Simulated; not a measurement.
# C2H6Al2 at 4 levels of theory: results, times and hardware

C2H6Al2 has 10 atoms, and is taken here as neutral and with spin multiplicity 1. A run at the CCSD(T)/def2-SVP level (94 basis functions) finished in 14 s, on 1 thread of an AMD EPYC (Zen 3). Every run below took under a minute.

Neighbour distances: Al–Al 2.66 Å, Al–C 1.98 Å, Al–H 1.59 Å, C–H 1.09 to 1.11 Å. Single points, computed with an electronic-structure code. Hardware for each run: 1 thread of an AMD EPYC (Zen 3).
- PBE0 (def2-TZVPD, 214 functions; also forces): 41 s; energy −564.37152 hartree, HOMO–LUMO gap 5.37 eV, dipole 0.56 D
- MP2 (def2-TZVPP, 230 functions; 12 frozen orbitals): 21 s; energy −563.58466 hartree, correlation energy −0.50357 hartree
- CCSD(T) (def2-SVP, 94 functions; 12 frozen orbitals): 14 s; energy −563.29318 hartree, correlation energy −0.46764 hartree

No ratio to PBE0/def2-TZVPD is drawn for MP2/def2-TZVPP or CCSD(T)/def2-SVP, since the runs differ in settings. A busy host probably lengthened the run of PBE0/def2-TZVPD.

Another geometry was used too. Neighbour distances: Al–Al 2.64 Å, Al–C 2.03 Å, Al–H 1.55 Å, C–H 1.10 Å. Single point, computed with an electronic-structure code. Settings: def2-SVP (94 functions); no search from other starts. r²SCAN-D4 took 6.9 s on 1 thread of an AMD EPYC (Zen 3). Result: energy −564.33351 hartree.

The CCSD(T)/def2-SVP run was launched with `dft run input.yaml --threads 1 --pin off --max-ram 2610MiB --events-out events.jsonl --progress --plain --runs-dir runs`.

Each time is the wall time of a single run on a host shared with other jobs, which makes it rough. The program was a development build of December 2026, and later builds may differ in speed. Unless noted, its times include a search for a lower state from other starts. The results hold for the settings shown, and need not be converged.
